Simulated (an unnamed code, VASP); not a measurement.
# The cost of calculations on K2CaHfF8

The system is a crystal of composition K2CaHfF8. A relaxation of cell and atoms at the r²SCAN level (12 atoms, 4×4×4 k mesh) needed 7.6 min in the unnamed code, on 2 threads of an Arm Neoverse V2, building on an earlier run.

Starting cell: 12 atoms, space group I-4, edges of 5.662, 5.662 and 7.077 Å, angles of 66.4°, 66.4° and 90°, 15.59 Å³ per atom. Relaxation of cell and atoms, run with the unnamed code. Further output: DOS, populations and fields on a grid. Settings: plane waves to 500 eV with PAW; a 4×4×4 k mesh; no spin polarisation; started from an earlier run. r²SCAN took 7.6 min on 2 threads of an Arm Neoverse V2. Result: relaxed volume 14.55 Å³/atom, gap 7.13 eV.

Another cell: 12 atoms, space group I-4, edges of 5.606, 5.606 and 7.006 Å, angles of 66.4°, 66.4° and 90°, 15.13 Å³ per atom. Single point with forces, stress and populations, computed with VASP 6.6.1. Settings: plane waves to 520 eV with PAW (Ca_sv, F, Hf_pv, K_sv); a 4×4×4 k mesh; noncollinear spin; PBE+SOC. Result: pressure 4.3 GPa, largest force 4.796 eV/Å.

The forces show that the atoms are well away from equilibrium.

The r²SCAN run was launched with `dft run input.yaml --threads 2 --pin off --max-ram 3584MiB --backend cpu --events-out ev --progress --plain --runs-dir out`.

Times are wall-clock times, each measured once on a shared host, where other jobs can slow it. The unnamed code was a development build of December 2026, and later builds may differ in speed. Gaps are read on the k mesh, which can miss the band edges. Results belong to these settings; their convergence is not shown here.
